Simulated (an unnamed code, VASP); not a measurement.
# What r²SCAN cost for Rb2IrBr6

The system is a crystal of composition Rb2IrBr6. A run at the r²SCAN level (9 atoms, 3×3×3 k mesh) needed 15 s in the unnamed code, on 1 thread of an Arm Neoverse V1.

Starting cell: 9 atoms, space group Fm-3m, edges of 7.452 Å, angles of 60°, 32.51 Å³ per atom. Relaxation of cell and atoms, run with VASP 6.6.1. Settings: plane waves to 500 eV with PAW (Br, Ir, Rb_sv); a 4×4×4 k mesh; no spin polarisation; PBEsol. Result: relaxed volume 30.30 Å³/atom, no gap.

Another cell: 9 atoms, space group Fm-3m, edges of 7.405 Å, angles of 60°, 31.90 Å³ per atom. Single point with forces and stress, computed with the unnamed code. Settings: plane waves to 500 eV with PAW; a 3×3×3 k mesh; no spin polarisation. r²SCAN took 15 s on 1 thread of an Arm Neoverse V1. Result: no gap, pressure −0.9 GPa, largest force 0.354 eV/Å.

The r²SCAN run was launched with `dft run input.yaml --threads 1 --pin off --max-ram 2560MiB --backend cpu --events-out ev --progress --plain --runs-dir out`.

Each time is the wall time of a single run on a shared host, where other jobs can slow it. The unnamed code was a development build of December 2026, and later builds may differ in speed. The results hold for the settings shown, and need not be converged.
